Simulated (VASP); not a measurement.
What PBEsol and r²SCAN cost for CsBa3

The system is a crystal of composition CsBa3. A run at the r²SCAN level (4 atoms, 4×4×4 k mesh) needed 9.4 min in VASP, with 1 MPI rank on an Intel Xeon Platinum 8259CL (Cascade Lake).

Cell: 4 atoms, space group Pm-3m, edges of 6.604 Å, angles of 90°, 72.02 Å³ per atom. Single points, run with VASP 6.6.1. Settings: a 4×4×4 k mesh; no spin polarisation. Each run used 1 MPI rank on an Intel Xeon Platinum 8259CL (Cascade Lake).

Method  Basis                       Gap (eV)  Pressure (GPa)  Wall time
PBEsol  PAW (Ba_sv, Cs_sv), 500 eV  none      −0.5            71 s
revPBE  PAW (Ba_sv, Cs_sv), 500 eV  none      0.4             68 s
r²SCAN  PAW (Ba_sv, Cs_sv), 550 eV  none      0.3             9.4 min

No ratio to PBEsol is drawn for r²SCAN, since the runs differ in settings. The time of r²SCAN includes a first step with PBE, which took 95 s.

Each step of the r²SCAN run was launched with:
    mpirun -np 1 vasp_std > vasp.out

Each time is the wall time of a single run on a shared host, where other jobs can slow it. Results belong to these settings; their convergence is not shown here.
